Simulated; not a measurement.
# What PBE and HSE06 cost for Sn24O47Cl

The system is a supercell of composition Sn24O47Cl with a charge of +1 per cell. A run at the HSE06 level (72 atoms, 1×1×1 k mesh) needed 60 s, on 8 threads of an Intel Xeon 6975P-C (Granite Rapids), building on an earlier run.

Cell: 72 atoms, edges of 9.655, 9.655 and 9.714 Å, angles of 90°, 12.58 Å³ per atom. Single points with forces, run with an electronic-structure code. Settings: no spin polarisation. Each one ran with 8 threads of an Intel Xeon 6975P-C (Granite Rapids).

| Method | Basis | k mesh | Gap (eV) | Largest force (eV/Å) | Wall time | Notes |
| --- | --- | --- | --- | --- | --- | --- |
| PBE | PAW (an earlier set), 420 eV | 2×2×2 shifted | 2.00 | 0.046 | 35 s | started from an earlier run; also populations and analysis of states |
| r²SCAN | PAW (an earlier set), 500 eV | 1×1×1 | 1.37 | 0.138 | 7.4 s |  |
| HSE06 | PAW (an earlier set), 420 eV | 1×1×1 | 2.43 | 0.260 | 60 s | started from an earlier run; also populations and analysis of states |

No ratio to PBE is drawn for r²SCAN or HSE06, since the runs differ in settings.

The HSE06 run was launched with `dft run input.yaml --threads 8 --pin off --max-ram 19783MiB --backend cpu --events-out ev --progress --plain --runs-dir out`.

Each time is the wall time of a single run on a host shared with other jobs, which makes it rough. The times of the program are those of a development build of December 2026. Gaps lie between the cell's highest filled and lowest empty level on the k mesh. The results hold for the settings shown, and need not be converged.
